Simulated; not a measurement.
# AlSiH4SF: results and run times by method

AlSiH4SF (SMILES [F][Al]([SiH3])[SH]) has 8 atoms, and is taken here as neutral and with spin multiplicity 1. A run at the CCSD(T)/def2-TZVPP level (213 basis functions) needed 26 s, on 2 threads of an AMD EPYC 9R45 (Zen 5). Every run below took under a minute.

Neighbour distances include: Al–S 2.18 Å, Al–Si 2.44 Å, Al–F 1.65 Å, S–H 1.35 Å. Single points, run with an electronic-structure code. Each run used 2 threads of an AMD EPYC 9R45 (Zen 5).

| Method | Basis | Energy (hartree) | Correlation energy (hartree) | HOMO–LUMO gap (eV) | Dipole (D) | Wall time | Notes |
| --- | --- | --- | --- | --- | --- | --- | --- |
| LDA | def2-TZVPP (213 functions) | −1028.30642 | – | 4.51 | – | 0.75 s |  |
| BLYP-D4 | def2-TZVPP (213 functions) | −1032.55627 | – | 4.54 | – | 1.1 s |  |
| B97M-V | def2-TZVPP (213 functions) | −1032.28793 | – | 4.97 | – | 3.8 s |  |
| r²SCAN-D4 | def2-TZVPP (213 functions) | −1032.43685 | – | 5.07 | 0.47 | 2.3 s | also forces |
| HSE06-D4 | def2-TZVPP (213 functions) | −1032.06428 | – | 5.74 | – | 1.9 s |  |
| LC-ωPBE | def2-TZVPP (213 functions) | −1032.21483 | – | 11.23 | – | 1.4 s |  |
| PBE0-D4 | def2-TZVPP (213 functions) | −1032.08901 | – | 6.51 | – | 1.7 s |  |
| B2PLYP | def2-TZVPP (213 functions) | −1032.13941 | – | – | – | 2.6 s | 16 frozen orbitals |
| MP2 | def2-QZVPP (387 functions) | −1031.06813 | −0.68369 | – | – | 8.0 s | 16 frozen orbitals |
| RPA@PBE | def2-TZVPP (213 functions) | −1031.36864 | −1.07377 | – | – | 2.3 s | 16 frozen orbitals |
| CCSD(T) | def2-TZVPP (213 functions) | −1031.05146 | −0.69922 | – | – | 26 s | 16 frozen orbitals |
| CCSDT | STO-3G (36 functions) | −1018.40074 | −0.15858 | – | – | 3.3 s | no frozen orbitals; no search from other starts; density fitting |

At the same numerical settings on the same kind of machine, B2PLYP/def2-TZVPP took about 2.3 times as long as BLYP-D4/def2-TZVPP, RPA@PBE/def2-TZVPP about 2.0 times and CCSD(T)/def2-TZVPP about 23 times. No ratio to BLYP-D4/def2-TZVPP is drawn for r²SCAN-D4/def2-TZVPP, MP2/def2-QZVPP or CCSDT/STO-3G, since the runs differ in settings.

The CCSD(T)/def2-TZVPP run was launched with `dft run in.yaml --threads 2 --pin off --events-out ev --progress --plain --max-ram 4352MiB`.

Times are wall-clock times, each measured once on a shared host, where other jobs can slow it. The times of the program are those of a development build of December 2026. Unless noted, its times include a search for a lower state from other starts. The results hold for the settings shown, and need not be converged.
